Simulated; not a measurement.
# What HF and r²SCAN cost for C5H9NO

C5H9NO (SMILES CC(=C=O)N(C)C) has 16 atoms, and is taken here as neutral and with spin multiplicity 1. A run at the r²SCAN-D4/def2-SVP level (143 basis functions) finished in 1.8 s, on 4 threads of an Arm Neoverse V1.

Neighbour distances: C–O 1.17 Å, C–N 1.43 to 1.45 Å, C–C 1.30 to 1.51 Å, C–H 1.09 to 1.10 Å. Single points, computed with an electronic-structure code. Hardware for each run: 4 threads of an Arm Neoverse V1.
- r²SCAN-D4 (def2-SVP, 143 functions; no search from other starts): 1.8 s; energy −325.43766 hartree
- HF (STO-3G, 44 functions): 0.18 s; energy −319.76837 hartree

No ratio is drawn from the two times, since the runs differ in settings.

The r²SCAN-D4/def2-SVP run was launched with `dft run input.yaml --threads 4 --pin off --max-ram 7830MiB --events-out events.jsonl --progress --plain --runs-dir runs`.

Times are wall-clock times, each measured once on a host shared with other jobs, which makes it rough. The program was a development build of December 2026, and later builds may differ in speed. Unless noted, its times include a search for a lower state from other starts. Results belong to these settings; their convergence is not shown here.
